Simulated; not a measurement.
# CH7FGe: results and run times by method

CH7FGe has 10 atoms, and is taken here as neutral and with spin multiplicity 1. A geometry optimisation at the B3LYP-D4/def2-SVP level (95 basis functions) took 71 s, on 2 threads of an Arm Neoverse N1. Every run below took under five minutes.

Neighbour distances at the start include: Ge–F 1.72 Å, Ge–C 1.95 Å, Ge–H 1.54 Å, C–H 1.10 Å. No bond of normal length joins CH5FGe and H2, which come within 2.13 Å. Geometry optimisation, computed with an electronic-structure code. Settings: def2-SVP (95 functions). B3LYP-D4 took 71 s on 2 threads of an Arm Neoverse N1. Result: energy −2218.85459 hartree, dipole 2.80 D.

Neighbour distances at the start include: Ge–F 1.78 Å, Ge–C 1.96 Å, Ge–H 1.55 Å, C–H 1.09 to 1.10 Å. No bond of normal length joins CH5FGe and H2, which come within 1.98 Å. Geometry optimisation, run with an electronic-structure code. Settings: def2-mTZVP (95 functions). PBE-D4 took 25 s on 2 threads of an Arm Neoverse V2. Result: energy −2218.73883 hartree, dipole 2.61 D.

The B3LYP-D4/def2-SVP run was launched with `dft run input.yaml --threads 2 --pin off --max-ram 3072MiB --backend cpu --events-out ev --progress --plain --runs-dir out`.

Times are wall-clock times, each measured once on a host shared with other jobs, which makes it rough. The program was a development build of December 2026, and later builds may differ in speed. Unless noted, its times include a search for a lower state from other starts. The results hold for the settings shown, and need not be converged.
